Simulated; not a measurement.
# Timings for C51H35F3O: PBE and PBE0

C51H35F3O (SMILES COc1ccc(-c2ccc(-c3ccc(-c4ccc(-c5ccc(-c6ccc(-c7ccc(-c8ccc(C(F)=C(F)F)cc8)cc7)cc6)cc5)cc4)cc3)cc2)cc1) has 90 atoms, and is taken here as neutral and with spin multiplicity 3, which need not be its ground state. A run at the PBE0-D4/def2-SVP level (945 basis functions) finished in 40 s, on one NVIDIA H100 GPU and 4 threads of an AMD EPYC 7R13 (Zen 3). Every run below took under a minute.

Neighbour distances: C–F 1.31 to 1.35 Å, C–O 1.35 to 1.41 Å, C–C 1.35 to 1.48 Å, C–H 1.09 to 1.11 Å. Single points, computed with an electronic-structure code. Settings: def2-SVP (945 functions); unrestricted; no search from other starts; density fitting. Each one ran with one NVIDIA H100 GPU and 4 threads of an AMD EPYC 7R13 (Zen 3).

| Method | Energy (hartree) | Wall time | Notes |
| --- | --- | --- | --- |
| PBE-D4 | −2334.79055 | 27 s | started from an earlier run |
| PBE0-D4 | −2334.94009 | 40 s |  |

No ratio is drawn from the two times, since the runs differ in settings.

The PBE0-D4 run was launched with `dft run in.yaml --threads 4 --pin off --events-out ev --progress --plain --max-ram 66560MiB --backend cuda --devices 0, --max-vram 37GiB`.

Times are wall-clock times, each measured once on a host shared with other jobs, which makes it rough. Other jobs may have used the GPU too. The times of the program are those of a development build of December 2026. The results hold for the settings shown, and need not be converged.
